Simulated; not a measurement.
# H9O4 at 5 levels of theory: results, times and hardware

H9O4 (SMILES O.O.O.[OH3+]) has 13 atoms, and is taken here with a charge of +1 and with spin multiplicity 1. A geometry optimisation at the B3LYP-D4/def2-TZVPP level (250 basis functions) needed 2.6 min, on 4 threads of an AMD EPYC (Zen 3).

Neighbour distances at the start: O–H 0.98 to 1.04 Å. No bond of normal length joins H2O, H2O, H2O and H3O, which come within 1.51 Å. Geometry optimisations, run with an electronic-structure code.

| Method | Basis | Energy (hartree) | Wall time | Hardware |
| --- | --- | --- | --- | --- |
| PBE-D4 | def2-SVP (101 functions) | −305.53886 | 3.4 s | 4 threads, Arm Neoverse V2 |
| r²SCAN-D4 | def2-TZVPP (250 functions) | −306.10267 | 1.8 min | 4 threads, AMD EPYC (Zen 3) |
| HF | 6-31G* (78 functions) | −304.44885 | 2.8 s | 4 threads, Arm Neoverse V2 |
| B3LYP-D4 | def2-TZVPP (250 functions) | −306.27526 | 2.6 min | 4 threads, AMD EPYC (Zen 3) |
| PBE0-D4 | def2-TZVPP (250 functions) | −305.93530 | 1.9 min | 4 threads, AMD EPYC (Zen 3) |

No ratio to PBE-D4/def2-SVP is drawn for r²SCAN-D4/def2-TZVPP, B3LYP-D4/def2-TZVPP or PBE0-D4/def2-TZVPP, since the runs differ in hardware and settings.

The B3LYP-D4/def2-TZVPP run was launched with `dft run input.yaml --threads 4 --pin off --max-ram 10240MiB --backend cpu --events-out ev --progress --plain --runs-dir out`.

Each time is the wall time of a single run on a host shared with other jobs, which makes it rough. The times of the program are those of a development build of December 2026. Unless noted, its times include a search for a lower state from other starts. The results hold for the settings shown, and need not be converged.
